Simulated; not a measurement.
# How long does CCSD(T) take for ZnSiN2H5F?

ZnSiN2H5F (SMILES [NH2][Zn][NH][SiH2]F) has 10 atoms, and is taken here as neutral and with spin multiplicity 1. A run at the CCSD(T)/def2-TZVPP level (269 basis functions) needed 2.0 min, on 4 threads of an Intel Xeon Platinum 8581C (Emerald Rapids). Every run below took under five minutes.

Neighbour distances include: Zn–N 1.81 to 1.82 Å, Si–F 1.61 Å, Si–N 1.69 Å, Si–H 1.48 Å. Single points, computed with an electronic-structure code. Each one ran with 4 threads of an Intel Xeon Platinum 8581C (Emerald Rapids).

| Method | Basis | Energy (hartree) | Correlation energy (hartree) | HOMO–LUMO gap (eV) | Dipole (D) | Wall time | Notes |
| --- | --- | --- | --- | --- | --- | --- | --- |
| BLYP-D4 | def2-TZVPP (269 functions) | −2281.52180 | – | 4.31 | – | 1.4 s |  |
| revPBE-D4 | def2-TZVPP (269 functions) | −2281.23128 | – | 4.41 | – | 1.4 s |  |
| B97M-V | def2-TZVPP (269 functions) | −2280.98070 | – | 4.72 | – | 4.4 s |  |
| r²SCAN-D4 | def2-TZVPP (269 functions) | −2281.32938 | – | 5.01 | 2.09 | 2.6 s | also forces |
| HSE06-D4 | def2-TZVPP (269 functions) | −2280.85819 | – | 5.79 | – | 2.6 s |  |
| LC-ωPBE | def2-TZVPP (269 functions) | −2281.03079 | – | 11.48 | – | 1.9 s |  |
| PBE0-D4 | def2-TZVPP (269 functions) | −2280.87649 | – | 6.57 | – | 2.3 s |  |
| PBE-QIDH | def2-TZVPP (269 functions) | −2280.51949 | – | – | – | 4.0 s | 17 frozen orbitals |
| MP2 | def2-QZVPP (491 functions) | −2279.68791 | −1.41633 | – | – | 15 s | 17 frozen orbitals |
| RPA@PBE | def2-TZVPP (269 functions) | −2280.03126 | −1.91215 | – | – | 3.5 s | 17 frozen orbitals |
| CCSD(T) | def2-TZVPP (269 functions) | −2279.54284 | −1.33385 | – | – | 2.0 min | 17 frozen orbitals |

At the same numerical settings on the same kind of machine, PBE-QIDH/def2-TZVPP took about 2.9 times as long as BLYP-D4/def2-TZVPP, RPA@PBE/def2-TZVPP about 2.6 times and CCSD(T)/def2-TZVPP about 90 times. No ratio to BLYP-D4/def2-TZVPP is drawn for r²SCAN-D4/def2-TZVPP or MP2/def2-QZVPP, since the runs differ in settings.

The CCSD(T)/def2-TZVPP run was launched with `dft run in.yaml --threads 4 --pin off --events-out ev --progress --plain --max-ram 10444MiB`.

Each time is the wall time of a single run on a host shared with other jobs, which makes it rough. The program was a development build of December 2026, and later builds may differ in speed. Unless noted, its times include a search for a lower state from other starts. The results hold for the settings shown, and need not be converged.
